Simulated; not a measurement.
How long does CCSD(T) take for AsP?

AsP has 2 atoms, and is taken here as neutral and with spin multiplicity 3, which need not be its ground state. A run at the CCSD(T)/def2-QZVPP level (159 basis functions) finished in 95 s, on 1 thread of an Intel Xeon Platinum 8581C (Emerald Rapids). Every run below took under five minutes.

Neighbour distances: As–P 1.99 Å. Single points, run with an electronic-structure code.

Method   Basis                       Energy (hartree)  Correlation energy (hartree)  Wall time  Hardware                                              Notes
PBE      cc-pVDZ (45 functions)      −2576.60813       –                             7.0 s      1 thread, Intel Xeon at 2.6 GHz                       unrestricted
r²SCAN   cc-pVDZ (45 functions)      −2577.06478       –                             14 s       1 thread, Intel Xeon at 2.6 GHz                       unrestricted
HF       cc-pVDZ (45 functions)      −2574.84614       –                             3.6 s      1 thread, Intel Xeon at 2.6 GHz                       unrestricted
B3LYP    cc-pVDZ (45 functions)      −2577.15838       –                             8.0 s      1 thread, Intel Xeon at 2.6 GHz                       unrestricted
PBE0     cc-pVDZ (45 functions)      −2576.70156       –                             7.0 s      1 thread, Intel Xeon at 2.6 GHz                       unrestricted
ωB97M-V  cc-pVDZ (45 functions)      −2576.95794       –                             16 s       1 thread, Intel Xeon at 2.6 GHz                       unrestricted
B2PLYP   cc-pVDZ (45 functions)      −2576.55023       –                             7.0 s      1 thread, Intel Xeon at 2.6 GHz                       19 frozen orbitals; unrestricted
MP2      cc-pVDZ (45 functions)      −2575.01029       −0.17323                      8.5 s      1 thread, Intel Xeon at 2.6 GHz                       19 frozen orbitals; restricted open-shell; also forces
RPA@PBE  cc-pVDZ (45 functions)      −2575.12876       −0.30493                      10 s       1 thread, Intel Xeon at 2.6 GHz                       19 frozen orbitals; unrestricted
CCSD(T)  cc-pVDZ (45 functions)      −2575.04984       −0.21278                      2.7 s      1 thread, Intel Xeon at 2.6 GHz                       19 frozen orbitals; restricted open-shell; no search from other starts; also forces
CCSD(T)  def2-QZVPP (159 functions)  −2575.21421       −0.28452                      95 s       1 thread, Intel Xeon Platinum 8581C (Emerald Rapids)  19 frozen orbitals; restricted open-shell

No ratio to PBE/cc-pVDZ is drawn for the higher levels, because of different hardware or settings or searches for a lower state. ⟨S²⟩ of the unrestricted determinant reaches 2.24, against 2.00 for a pure spin state.

The CCSD(T)/def2-QZVPP run was launched with:
    dft run in.yaml --threads 1 --pin off --events-out ev --progress --plain --max-ram 2393MiB

Each time is the wall time of a single run on a host shared with other jobs, which makes it rough. The times of the program are those of a development build of December 2026. Unless noted, its times include a search for a lower state from other starts. The results hold for the settings shown, and need not be converged.
